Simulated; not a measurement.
# What PBE and CCSD(T) cost for C2H10ClNSi

C2H10ClNSi has 15 atoms, and is taken here as neutral and with spin multiplicity 1. A run at the CCSD(T)/def2-TZVPP level (317 basis functions) finished in 4.6 min, on 8 threads of an Intel Xeon at 2.5 GHz. Every run below took under five minutes.

Neighbour distances include: Si–N 1.76 Å, C–N 1.46 Å, Cl–H 1.39 Å, Si–H 1.48 to 1.49 Å. No bond of normal length joins C2H9NSi and HCl, which come within 1.54 Å. The geometry need not be a minimum. Single points, run with an electronic-structure code. Each run used 8 threads of an Intel Xeon at 2.5 GHz.

| Method | Basis | Energy (hartree) | Correlation energy (hartree) | HOMO–LUMO gap (eV) | Wall time | Notes |
| --- | --- | --- | --- | --- | --- | --- |
| BLYP-D4 | def2-TZVPP (317 functions) | −886.70462 | – | – | 7.0 s |  |
| PBE-D4 | def2-TZVPP (317 functions) | −886.24462 | – | – | 6.5 s |  |
| B97M-V | def2-TZVPP (317 functions) | −886.55978 | – | – | 15 s |  |
| r²SCAN-D4 | def2-TZVPP (317 functions) | −886.62580 | – | – | 9.1 s |  |
| HF | STO-3G (43 functions) | −874.56503 | – | – | 0.41 s |  |
| B3LYP-D4 | def2-TZVPP (317 functions) | −886.83200 | – | – | 6.5 s |  |
| PBE0-D4 | def2-TZVPP (317 functions) | −886.33173 | – | 7.46 | 8.5 s |  |
| ωB97M-V | def2-TZVPP (317 functions) | −886.63242 | – | – | 13 s |  |
| PBE-QIDH | def2-TZVPP (317 functions) | −886.13925 | – | – | 13 s | 13 frozen orbitals |
| MP2 | def2-QZVPP (611 functions) | −885.53620 | −0.98679 | – | 52 s | 13 frozen orbitals |
| RPA@PBE | def2-TZVPP (317 functions) | −886.03168 | −1.57197 | – | 11 s | 13 frozen orbitals |
| CCSD(T) | def2-TZVPP (317 functions) | −885.54500 | −1.02439 | – | 4.6 min | 13 frozen orbitals |

At the same numerical settings on the same kind of machine, PBE-QIDH/def2-TZVPP took about 0.83 times as long as B97M-V/def2-TZVPP, RPA@PBE/def2-TZVPP about 0.70 times and CCSD(T)/def2-TZVPP about 18 times. A ratio under one can come from fewer iterations or a quieter host. No ratio to B97M-V/def2-TZVPP is drawn for MP2/def2-QZVPP, since the runs differ in settings.

The CCSD(T)/def2-TZVPP run was launched with `dft run in.yaml --threads 8 --pin off --events-out ev --progress --plain --max-ram 19148MiB`.

Each time is the wall time of a single run on a host shared with other jobs, which makes it rough. The times of the program are those of a development build of December 2026. Unless noted, its times include a search for a lower state from other starts. The results hold for the settings shown, and need not be converged.
